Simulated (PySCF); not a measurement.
How long does PBE0 take for C7H6O2?

C7H6O2 (SMILES O=COC12C3C4C3C1C42) has 15 atoms, and is taken here as neutral and with spin multiplicity 1. An NMR calculation at the PBE0/pcSseg-1 level (183 basis functions) took 28 s in PySCF, on 1 thread of an Arm Neoverse V2. Every run below took under a minute.

Neighbour distances: C–O 1.20 to 1.39 Å, C–C 1.51 to 1.54 Å, C–H 1.07 to 1.10 Å. NMR calculations with field gradients, run with PySCF 2.14.0 (with in-house routines). Settings: density fitting. Each one ran with 1 thread of an Arm Neoverse V2.

Method   Basis                      Mean C shielding (ppm)  Mean H shielding (ppm)  HOMO–LUMO gap (eV)  Wall time  Notes
LC-ωPBE  def2-SVPD (234 functions)  145.8                   28.44                   11.72               52 s
PBE0     pcSseg-1 (183 functions)   128.9                   28.08                   6.68                28 s       also fields on a grid

No ratio is drawn from the two times, since the runs differ in settings.

Each time is the wall time of a single run on a host shared with other jobs, which makes it rough. The results hold for the settings shown, and need not be converged.
